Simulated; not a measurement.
# CH4AlGaOS: results and run times by method

CH4AlGaOS has 9 atoms, and is taken here with a charge of −1 and with spin multiplicity 2. A run at the r²SCAN+rVV10/aug-cc-pVDZ level (172 basis functions) needed 23 s, on 4 threads of an Intel Xeon Platinum 8488C (Sapphire Rapids). Every run below took under a minute.

Neighbour distances include: Ga–O 1.77 Å, Ga–C 1.98 Å, C–S 1.61 Å, Al–O 1.68 Å. Single points, computed with an electronic-structure code. Settings: unrestricted. Each run used 4 threads of an Intel Xeon Platinum 8488C (Sapphire Rapids).

| Method | Basis | Energy (hartree) | Wall time |
| --- | --- | --- | --- |
| revPBE-D3(BJ) | cc-pVTZ-DK (227 functions) | −2701.71501 | 33 s |
| r²SCAN+rVV10 | aug-cc-pVDZ (172 functions) | −2681.01423 | 23 s |

No cost ratio is given, since the runs differ in settings.

The r²SCAN+rVV10/aug-cc-pVDZ run was launched with `dft run in.yaml --threads 4 --pin off --events-out ev --progress --plain --max-ram 10444MiB`.

Times are wall-clock times, each measured once on a host shared with other jobs, which makes it rough. The program was a development build of December 2026, and later builds may differ in speed. Unless noted, its times include a search for a lower state from other starts. The results hold for the settings shown, and need not be converged.
